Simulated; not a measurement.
# The cost of calculations on B2H3SeF

B2H3SeF (SMILES FBB[SeH]) has 7 atoms, and is taken here as neutral and with spin multiplicity 1. A run at the CCSD(T)/def2-TZVP level (159 basis functions) took 47 s, on 2 threads of an Arm Neoverse V1. Every run below took under a minute.

Neighbour distances include: B–Se 1.88 Å, B–F 1.32 Å, B–B 1.66 Å, Se–H 1.45 Å. Single points, computed with an electronic-structure code. Hardware for each run: 2 threads of an Arm Neoverse V1.
- r²SCAN-D4 (def2-SVP, 89 functions; no search from other starts): 1.5 s; energy −2552.44618 hartree
- HF (STO-3G, 36 functions): 0.16 s; energy −2522.13804 hartree

No cost ratio is given, since the runs differ in settings.

Another geometry was used too. Neighbour distances include: B–Se 1.90 Å, B–F 1.33 Å, B–B 1.69 Å, Se–H 1.48 Å. Single point, computed with an electronic-structure code. Settings: def2-TZVP (159 functions). CCSD(T) (12 frozen orbitals) took 47 s on 2 threads of an Arm Neoverse V1. Result: energy −2551.27471 hartree, correlation energy −0.76313 hartree.

The CCSD(T)/def2-TZVP run was launched with `dft run input.yaml --threads 2 --pin off --max-ram 4350MiB --events-out events.jsonl --progress --plain --runs-dir runs`.

Each time is the wall time of a single run on a host shared with other jobs, which makes it rough. The times of the program are those of a development build of December 2026. Unless noted, its times include a search for a lower state from other starts. Results belong to these settings; their convergence is not shown here.
